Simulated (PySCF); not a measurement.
# The cost of calculations on C2H6OSe

C2H6OSe (SMILES C[Se](C)=O) has 10 atoms, and is taken here as neutral and with spin multiplicity 1. An NMR calculation at the PBE0/pcSseg-2 level (255 basis functions) took 24 s in PySCF, on 1 thread of an Arm Neoverse V2.

Neighbour distances: Se–O 1.64 Å, C–Se 1.95 Å, C–H 1.09 Å. NMR calculations, run with PySCF 2.14.0 (with in-house routines). Settings: pcSseg-2 (255 functions); density fitting. Hardware for each run: 1 thread of an Arm Neoverse V2.

| Method | Mean C shielding (ppm) | Mean H shielding (ppm) | HOMO–LUMO gap (eV) | Wall time | Notes |
| --- | --- | --- | --- | --- | --- |
| KT3 | 144.3 | 29.73 | 4.65 | 31 s |  |
| B97-2 | 146.3 | 29.70 | 6.52 | 22 s |  |
| PBE0 | 146.7 | 29.60 | 6.82 | 24 s | also field gradients |
| ωB97X-D | 147.4 | 29.73 | 10.41 | 29 s |  |

With matching settings and hardware, ωB97X-D took about as long as KT3. No ratio to KT3 is drawn for PBE0, since the runs differ in settings.

Times are wall-clock times, each measured once on a host shared with other jobs, which makes it rough. Results belong to these settings; their convergence is not shown here.
